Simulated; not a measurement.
# Timings for In15O24: PBE, HSE06 and more

The system is a supercell of composition In15O24 with a charge of −1 per cell. A run at the HSE06 level (39 atoms, 1×1×1 shifted k mesh) finished in 3.8 min, on 8 threads of an Intel Xeon Platinum 8375C (Ice Lake), building on an earlier run. Every run below took under five minutes.

Cell: 39 atoms, edges of 8.910 Å, angles of 109.5°, 13.96 Å³ per atom. Single points with forces, computed with an electronic-structure code. Settings: a 1×1×1 shifted k mesh; spin-polarised; total moment held. Each run used 8 threads of an Intel Xeon Platinum 8375C (Ice Lake).

| Method | Basis | Gap (eV) | Largest force (eV/Å) | Net moment (μB) | Wall time | Notes |
| --- | --- | --- | --- | --- | --- | --- |
| PBE | PAW (an earlier set), 550 eV | 0.17 | 0.020 | 2.00 | 13 s |  |
| r²SCAN | PAW (an earlier set), 500 eV | 0.19 | 0.246 | 2.00 | 18 s |  |
| HSE06 | PAW (an earlier set), 420 eV | 0.76 | 1.042 | 2.00 | 3.8 min | started from an earlier run; also populations, field gradients and analysis of states |

No ratio to PBE is drawn for r²SCAN or HSE06, since the runs differ in settings. At one k point in this cell, the results of HSE06 may be off.

The HSE06 run was launched with `dft run input.yaml --threads 8 --pin off --max-ram 18841MiB --backend cpu --events-out ev --progress --plain --runs-dir out`.

Each time is the wall time of a single run on a shared host, where other jobs can slow it. The times of the program are those of a development build of December 2026. With spin, its times can include a search for a lower state. Gaps lie between the cell's highest filled and lowest empty level on the k mesh. The 1×1×1 mesh is coarse, and a denser one would cost more. Results belong to these settings; their convergence is not shown here.
